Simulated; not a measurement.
# The cost of calculations on Cu2Te3

Cu2Te3 has 5 atoms, and is taken here as neutral and with spin multiplicity 3, which need not be its ground state. A run at the PBE0-D4/def2-TZVPD level (273 basis functions) took 27 s, on 4 threads of an Intel Xeon Platinum 8488C (Sapphire Rapids).

Neighbour distances: Te–Te 2.79 Å, Cu–Te 2.48 to 2.55 Å, Cu–Cu 2.51 Å. Single points, run with an electronic-structure code. Settings: def2-TZVPD (273 functions); unrestricted; no search from other starts; core potential. Each one ran with 4 threads of an Intel Xeon Platinum 8488C (Sapphire Rapids).

| Method | Energy (hartree) | Wall time | Notes |
| --- | --- | --- | --- |
| PBE-D4 | −4084.83514 | 11 s | started from an earlier run |
| r²SCAN-D4 | −4085.61467 | 16 s | started from an earlier run |
| PBE0-D4 | −4084.86230 | 27 s |  |

No ratio to PBE-D4 is drawn for r²SCAN-D4 or PBE0-D4, because of different settings or a start from an earlier run.

The PBE0-D4 run was launched with `dft run in.yaml --threads 4 --pin off --events-out ev --progress --plain --max-ram 4787MiB`.

Each time is the wall time of a single run on a host shared with other jobs, which makes it rough. The times of the program are those of a development build of December 2026. Results belong to these settings; their convergence is not shown here.
